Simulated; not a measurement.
Timings for Sc2HgTl: PBE and r²SCAN

The system is a crystal of composition Sc2HgTl. A relaxation of cell and atoms at the r²SCAN level (4 atoms, 12×12×12 k mesh) finished in 2.5 min, on 1 thread of an Intel Xeon Platinum 8488C (Sapphire Rapids).

Starting cell: 4 atoms, space group Fm-3m, edges of 5.013 Å, angles of 60°, 22.27 Å³ per atom. Relaxations of cell and atoms, computed with an electronic-structure code. Further output: populations. Settings: a 12×12×12 k mesh; spin-polarised.

Method  Basis        Relaxed volume (Å³/atom)  Gap (eV)  Net moment (μB)  Wall time  Hardware
PBE     PAW, 420 eV  22.70                     none      0.56             63 s       1 thread, Intel Xeon 6975P-C (Granite Rapids)
r²SCAN  PAW, 500 eV  22.17                     none      0.86             2.5 min    1 thread, Intel Xeon Platinum 8488C (Sapphire Rapids)

No cost ratio is given, since the runs differ in hardware and settings.

The r²SCAN run was launched with:
    dft run input.yaml --threads 1 --pin off --max-ram 2560MiB --backend cpu --events-out ev --progress --plain --runs-dir out

Times are wall-clock times, each measured once on a shared host, where other jobs can slow it. The times of the program are those of a development build of December 2026. With spin, its times can include a search for a lower state. Some runs may not have reached the lowest state. The results hold for the settings shown, and need not be converged.
